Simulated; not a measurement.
# What r²SCAN and CCSD(T) cost for C2H11BSi2

C2H11BSi2 (SMILES BC[SiH2]C[SiH3]) has 16 atoms, and is taken here as neutral and with spin multiplicity 1. A run at the CCSD(T)/def2-SVP level (133 basis functions) finished in 8.1 s, on 2 threads of an Intel Xeon 6975P-C (Granite Rapids).

Neighbour distances include: Si–C 1.89 to 1.92 Å, B–C 1.54 Å, Si–H 1.49 Å, C–H 1.10 to 1.11 Å. Single points, computed with an electronic-structure code. Each run used 2 threads of an Intel Xeon 6975P-C (Granite Rapids).
- MP2 (def2-TZVPP, 331 functions; 13 frozen orbitals): 7.5 s; energy −685.46240 hartree, correlation energy −0.71217 hartree
- CCSD(T) (def2-SVP, 133 functions; 13 frozen orbitals): 8.1 s; energy −685.10905 hartree, correlation energy −0.67884 hartree

No cost ratio is given, since the runs differ in settings.

Another geometry was used too. Neighbour distances include: Si–C 1.90 to 1.92 Å, B–C 1.54 Å, Si–H 1.46 to 1.47 Å, C–H 1.09 Å. Single point, run with an electronic-structure code. Settings: def2-SVP (133 functions); no search from other starts. r²SCAN-D4 took 1.8 s on 2 threads of an Intel Xeon 6975P-C (Granite Rapids). Result: energy −686.26488 hartree, HOMO–LUMO gap 5.82 eV.

The CCSD(T)/def2-SVP run was launched with `dft run input.yaml --threads 2 --pin off --max-ram 5220MiB --events-out events.jsonl --progress --plain --runs-dir runs`.

Each time is the wall time of a single run on a shared host, where other jobs can slow it. The times of the program are those of a development build of December 2026. Unless noted, its times include a search for a lower state from other starts. The results hold for the settings shown, and need not be converged.
